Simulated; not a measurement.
C5H5BOS: results and run times by method

C5H5BOS (SMILES Bc1csc(C=O)c1) has 13 atoms, and is taken here as neutral and with spin multiplicity 1. A run at the CCSD(T)/def2-SVP level (141 basis functions) finished in 1.8 min, on 2 threads of an AMD EPYC (Zen 3). Every run below took under five minutes.

Neighbour distances include: C–S 1.71 to 1.76 Å, C–O 1.22 Å, C–C 1.39 to 1.46 Å, B–C 1.54 Å. Single points, computed with an electronic-structure code. Hardware for each run: 2 threads of an AMD EPYC (Zen 3).

Method   Basis                       Energy (hartree)  Correlation energy (hartree)  Wall time  Notes
MP2      def2-TZVPP (329 functions)  −690.69753        −1.28294                      44 s       12 frozen orbitals
CCSD(T)  def2-SVP (141 functions)    −690.07776        −1.13323                      1.8 min    12 frozen orbitals

No cost ratio is given, since the runs differ in settings.

Another geometry was used too. Neighbour distances include: C–S 1.70 to 1.74 Å, C–O 1.21 Å, C–C 1.37 to 1.44 Å, B–C 1.54 Å. Single point, run with an electronic-structure code. Settings: def2-SVP (141 functions); no search from other starts. r²SCAN-D4 took 6.3 s on 2 threads of an AMD EPYC (Zen 3). Result: energy −691.23918 hartree, HOMO–LUMO gap 3.28 eV.

The CCSD(T)/def2-SVP run was launched with:
    dft run input.yaml --threads 2 --pin off --max-ram 5220MiB --events-out events.jsonl --progress --plain --runs-dir runs

Times are wall-clock times, each measured once on a shared host, where other jobs can slow it. The times of the program are those of a development build of December 2026. Unless noted, its times include a search for a lower state from other starts. The results hold for the settings shown, and need not be converged.
